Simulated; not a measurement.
# AlN2HF2: results and run times by method

AlN2HF2 (SMILES [F][Al-]1([F])[N]=[NH+]1) has 6 atoms, and is taken here as neutral and with spin multiplicity 1. A run at the MP2/def2-TZVPP level (180 basis functions) needed 12 s, on 1 thread of an Intel Xeon at 2.5 GHz (Skylake/Cascade Lake).

Neighbour distances: Al–F 1.65 Å, Al–N 1.88 to 1.91 Å, N–N 1.26 Å, N–H 1.04 Å. Single points, run with an electronic-structure code. Each one ran with 1 thread of an Intel Xeon at 2.5 GHz (Skylake/Cascade Lake).
- PBE0 (def2-TZVPD, 206 functions; also forces): 18 s; energy −552.05864 hartree, HOMO–LUMO gap 4.82 eV, dipole 3.02 D
- MP2 (def2-TZVPP, 180 functions; 9 frozen orbitals): 12 s; energy −551.51391 hartree, correlation energy −0.96402 hartree
- CCSD(T) (def2-SVP, 79 functions; 9 frozen orbitals): 9.9 s; energy −550.85326 hartree, correlation energy −0.78331 hartree

No ratio to PBE0/def2-TZVPD is drawn for MP2/def2-TZVPP or CCSD(T)/def2-SVP, since the runs differ in settings.

Another geometry was used too. Neighbour distances: Al–F 1.64 Å, Al–N 1.87 to 1.91 Å, N–N 1.25 Å, N–H 1.04 Å. Single point, computed with an electronic-structure code. Settings: def2-SVP (79 functions); no search from other starts. r²SCAN-D4 took 2.5 s on 1 thread of an Intel Xeon at 2.5 GHz (Skylake/Cascade Lake). Result: energy −551.84542 hartree, HOMO–LUMO gap 2.52 eV.

The MP2/def2-TZVPP run was launched with `dft run input.yaml --threads 1 --pin off --max-ram 2610MiB --events-out events.jsonl --progress --plain --runs-dir runs`.

Each time is the wall time of a single run on a shared host, where other jobs can slow it. The program was a development build of December 2026, and later builds may differ in speed. Unless noted, its times include a search for a lower state from other starts. The results hold for the settings shown, and need not be converged.
